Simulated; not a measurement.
C2HF2I at 2 levels of theory: results, times and hardware

C2HF2I (SMILES FC=C(F)I) has 6 atoms, and is taken here as neutral and with spin multiplicity 3, which need not be its ground state. A run at the HSE06-D3(BJ)/def2-TZVP level (180 basis functions) finished in 15 s, on 2 threads of an Intel Xeon Platinum 8488C (Sapphire Rapids).

Neighbour distances: C–I 2.06 Å, C–F 1.33 Å, C–C 1.32 Å, C–H 1.08 Å. Single point with forces, computed with an electronic-structure code. Settings: def2-TZVP (180 functions); unrestricted; core potential. HSE06-D3(BJ) took 15 s on 2 threads of an Intel Xeon Platinum 8488C (Sapphire Rapids). Result: energy −573.84658 hartree, dipole 2.77 D.

Another geometry was used too. Neighbour distances: C–I 2.16 Å, C–F 1.39 to 1.40 Å, C–C 1.39 Å, C–H 1.14 Å. The geometry need not be a minimum. Single point with forces, computed with an electronic-structure code. Settings: def2-SVPD (129 functions); unrestricted; core potential. ωB97M-V took 36 s on 2 threads of an Intel Xeon Platinum 8488C (Sapphire Rapids). Result: energy −573.70659 hartree, dipole 1.79 D.

The HSE06-D3(BJ)/def2-TZVP run was launched with:
    dft run in.yaml --threads 2 --pin off --events-out ev --progress --plain --max-ram 4352MiB

Each time is the wall time of a single run on a host shared with other jobs, which makes it rough. The program was a development build of December 2026, and later builds may differ in speed. Unless noted, its times include a search for a lower state from other starts. The results hold for the settings shown, and need not be converged.
